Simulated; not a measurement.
# The cost of calculations on C4H3BBrCl

C4H3BBrCl (SMILES ClC1=CB(Br)C=C1) has 10 atoms, and is taken here as neutral and with spin multiplicity 1. A run at the CCSD(T)/def2-SVP level (135 basis functions) took 33 s, on 2 threads of an Intel Xeon Platinum 8259CL (Cascade Lake).

Neighbour distances include: B–Br 1.91 Å, C–Cl 1.73 Å, C–C 1.34 to 1.51 Å, B–C 1.56 to 1.58 Å. Single points, run with an electronic-structure code. Each run used 2 threads of an Intel Xeon Platinum 8259CL (Cascade Lake).

| Method | Basis | Energy (hartree) | Correlation energy (hartree) | Wall time | Notes |
| --- | --- | --- | --- | --- | --- |
| MP2 | def2-TZVPP (287 functions) | −3211.06478 | −1.17323 | 19 s | 19 frozen orbitals |
| CCSD(T) | def2-SVP (135 functions) | −3210.25570 | −1.03228 | 33 s | 19 frozen orbitals |

No cost ratio is given, since the runs differ in settings.

Another geometry was used too. Neighbour distances include: B–Br 1.85 Å, C–Cl 1.70 Å, C–C 1.34 to 1.49 Å, B–C 1.56 to 1.58 Å. Single point, computed with an electronic-structure code. Settings: def2-SVP (135 functions); no search from other starts. r²SCAN-D4 took 2.8 s on 2 threads of an Intel Xeon Platinum 8259CL (Cascade Lake). Result: energy −3212.70102 hartree, HOMO–LUMO gap 2.11 eV.

The CCSD(T)/def2-SVP run was launched with `dft run input.yaml --threads 2 --pin off --max-ram 5220MiB --events-out events.jsonl --progress --plain --runs-dir runs`.

Times are wall-clock times, each measured once on a shared host, where other jobs can slow it. The program was a development build of December 2026, and later builds may differ in speed. Unless noted, its times include a search for a lower state from other starts. The results hold for the settings shown, and need not be converged.
